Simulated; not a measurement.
# How long does RPA@PBE take for Sn6Bi?

Sn6Bi has 7 atoms, and is taken here with a charge of −1 and with spin multiplicity 1. A run at the RPA@PBE/def2-SVPD level (224 basis functions) took 26 s, on 4 threads of an Arm Neoverse V2, building on an earlier run. Every run below took under a minute.

Neighbour distances: Sn–Bi 2.88 to 3.33 Å, Sn–Sn 2.84 to 3.26 Å. Single points, run with an electronic-structure code. Settings: no search from other starts; core potential; started from an earlier run. Each one ran with 4 threads of an Arm Neoverse V2.

| Method | Basis | Energy (hartree) | Correlation energy (hartree) | HOMO–LUMO gap (eV) | Wall time | Notes |
| --- | --- | --- | --- | --- | --- | --- |
| PBE-D4 | def2-SVP (182 functions) | −1500.85725 | – | 0.85 | 4.9 s | also forces |
| r²SCAN-D4 | def2-SVP (182 functions) | −1501.38250 | – | 0.96 | 10 s |  |
| PBE0-D4 | def2-SVP (182 functions) | −1500.86077 | – | 1.92 | 11 s |  |
| MP2 | def2-SVPD (224 functions) | −1494.73014 | −0.83315 | – | 17 s | 28 frozen orbitals |
| RPA@PBE | def2-SVPD (224 functions) | −1495.02707 | −1.22229 | – | 26 s | 28 frozen orbitals |

No ratio to PBE-D4/def2-SVP is drawn for the higher levels, since the runs differ in settings.

The RPA@PBE/def2-SVPD run was launched with `dft run in.yaml --threads 4 --pin off --events-out ev --progress --plain --max-ram 4787MiB`.

Each time is the wall time of a single run on a shared host, where other jobs can slow it. The program was a development build of December 2026, and later builds may differ in speed. Results belong to these settings; their convergence is not shown here.
